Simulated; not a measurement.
# The cost of calculations on C3H6Ge

C3H6Ge (SMILES C#[C][GeH2][CH3]) has 10 atoms, and is taken here as neutral and with spin multiplicity 3, which need not be its ground state. A run at the ωB97M-V/def2-TZVP level (177 basis functions) needed 94 s, on 4 threads of an Arm Neoverse V1. Every run below took under five minutes.

Neighbour distances: Ge–C 1.91 to 1.95 Å, C–C 1.21 Å, Ge–H 1.54 Å, C–H 1.07 to 1.09 Å. Single point, run with an electronic-structure code. Settings: def2-TZVP (177 functions); restricted open-shell; density fitting. ωB97M-V took 94 s on 4 threads of an Arm Neoverse V1. Result: energy −2194.52068 hartree.

Another geometry was used too. Neighbour distances: Ge–C 1.90 to 1.96 Å, C–C 1.20 Å, Ge–H 1.50 Å, C–H 1.05 to 1.09 Å. Single point, run with an electronic-structure code. Settings: def2-SVP (104 functions); unrestricted; no search from other starts. r²SCAN-D4 took 5.7 s on 2 threads of an Intel Xeon at 2.7 GHz. Result: energy −2194.23714 hartree.

The ωB97M-V/def2-TZVP run was launched with `dft run in.yaml --threads 4 --pin off --events-out ev --progress --plain --max-ram 10444MiB`.

Each time is the wall time of a single run on a shared host, where other jobs can slow it. The program was a development build of December 2026, and later builds may differ in speed. Unless noted, its times include a search for a lower state from other starts. The results hold for the settings shown, and need not be converged.
